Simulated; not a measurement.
C2HO2 at 2 levels of theory: results, times and hardware

C2HO2 (SMILES [O-]C1=CO1) has 5 atoms, and is taken here with a charge of −1 and with spin multiplicity 1. A run at the r²SCAN-D4/def2-SVPD level (94 basis functions) needed 4.5 s, on 1 thread of an AMD EPYC (Zen 3).

Neighbour distances: C–O 1.22 to 1.60 Å, C–C 1.38 Å, C–H 1.10 Å. Single points, computed with an electronic-structure code. Each one ran with 1 thread of an AMD EPYC (Zen 3).

Method     Basis                     Energy (hartree)  Wall time  Notes
r²SCAN-D4  def2-SVPD (94 functions)  −226.92702        4.5 s      no search from other starts
HF         STO-3G (21 functions)     −222.78281        0.45 s

No ratio is drawn from the two times, since the runs differ in settings.

The r²SCAN-D4/def2-SVPD run was launched with:
    dft run input.yaml --threads 1 --pin off --max-ram 2610MiB --events-out events.jsonl --progress --plain --runs-dir runs

Times are wall-clock times, each measured once on a shared host, where other jobs can slow it. The program was a development build of December 2026, and later builds may differ in speed. Unless noted, its times include a search for a lower state from other starts. The results hold for the settings shown, and need not be converged.
